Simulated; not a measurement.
# CH3ClF2Si2: results and run times by method

CH3ClF2Si2 (SMILES C=[Si](F)[SiH](F)Cl) has 9 atoms, and is taken here as neutral and with spin multiplicity 1. A run at the r²SCAN-D4/def2-SVP level (111 basis functions) finished in 2.2 s, on 2 threads of an Intel Xeon Platinum 8488C (Sapphire Rapids).

Neighbour distances include: Si–Cl 2.02 Å, Si–Si 2.28 Å, Si–F 1.62 Å, Si–C 1.75 Å. Single points, computed with an electronic-structure code. Hardware for each run: 2 threads of an Intel Xeon Platinum 8488C (Sapphire Rapids).
- r²SCAN-D4 (def2-SVP, 111 functions; no search from other starts): 2.2 s; energy −1278.18362 hartree, HOMO–LUMO gap 3.28 eV
- HF (STO-3G, 45 functions): 0.34 s; energy −1261.00996 hartree

No cost ratio is given, since the runs differ in settings.

The r²SCAN-D4/def2-SVP run was launched with `dft run input.yaml --threads 2 --pin off --max-ram 4350MiB --events-out events.jsonl --progress --plain --runs-dir runs`.

Times are wall-clock times, each measured once on a host shared with other jobs, which makes it rough. The program was a development build of December 2026, and later builds may differ in speed. Unless noted, its times include a search for a lower state from other starts. The results hold for the settings shown, and need not be converged.
